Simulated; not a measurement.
# What PBE and r²SCAN cost for AlO2

The system is a crystal of composition AlO2. A run at the r²SCAN level (3 atoms, 14×14×10 k mesh) took 26 s, on 1 thread of an Arm Neoverse V1. Every run below took under a minute.

Cell: 3 atoms, space group C2/m, edges of 2.884, 2.884 and 4.423 Å, angles of 114.4°, 114.4° and 63.1°, 9.56 Å³ per atom. Single points with forces and stress, computed with an electronic-structure code. Settings: a 14×14×10 k mesh; no spin polarisation. Each one ran with 1 thread of an Arm Neoverse V1.

| Method | Basis | Gap (eV) | Pressure (GPa) | Largest force (eV/Å) | Wall time | Notes |
| --- | --- | --- | --- | --- | --- | --- |
| PBE | PAW, 420 eV | none | 0.0 | 0.000 | 53 s | also bands on a path, DOS, Bader charges, populations and fields on a grid |
| r²SCAN | PAW, 500 eV | none | −6.5 | 0.257 | 26 s |  |

No cost ratio is given, since the runs differ in settings.

The r²SCAN run was launched with `dft run input.yaml --threads 1 --pin off --max-ram 2560MiB --backend cpu --events-out ev --progress --plain --runs-dir out`.

Each time is the wall time of a single run on a shared host, where other jobs can slow it. The times of the program are those of a development build of December 2026. Results belong to these settings; their convergence is not shown here.
